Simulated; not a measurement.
# What PBE and CCSD(T) cost for CHB2F

CHB2F (SMILES B=C=BF) has 5 atoms, and is taken here as neutral and with spin multiplicity 1. A run at the CCSD(T)/def2-TZVPP level (138 basis functions) took 11 s, on 2 threads of an Arm Neoverse V1.

Neighbour distances: B–F 1.28 Å, B–C 1.35 to 1.36 Å, B–H 1.17 Å. Single points, computed with an electronic-structure code. Settings: def2-TZVPP (138 functions). Each one ran with 2 threads of an Arm Neoverse V1.

| Method | Energy (hartree) | Correlation energy (hartree) | HOMO–LUMO gap (eV) | Wall time | Notes |
| --- | --- | --- | --- | --- | --- |
| PBE-D4 | −188.06893 | – | – | 0.95 s |  |
| r²SCAN-D4 | −188.19512 | – | – | 2.2 s |  |
| B3LYP-D4 | −188.31128 | – | – | 1.3 s |  |
| PBE0-D4 | −188.07572 | – | 6.15 | 1.1 s |  |
| ωB97M-V | −188.23440 | – | – | 3.5 s |  |
| CCSD(T) | −187.91613 | −0.61108 | – | 11 s | 4 frozen orbitals |

On like hardware and at like settings, ωB97M-V took about 1.6 times as long as r²SCAN-D4, and CCSD(T) about 4.8 times.

The CCSD(T) run was launched with `dft run in.yaml --threads 2 --pin off --events-out ev --progress --plain --max-ram 4352MiB`.

Each time is the wall time of a single run on a shared host, where other jobs can slow it. The program was a development build of December 2026, and later builds may differ in speed. Unless noted, its times include a search for a lower state from other starts. Results belong to these settings; their convergence is not shown here.
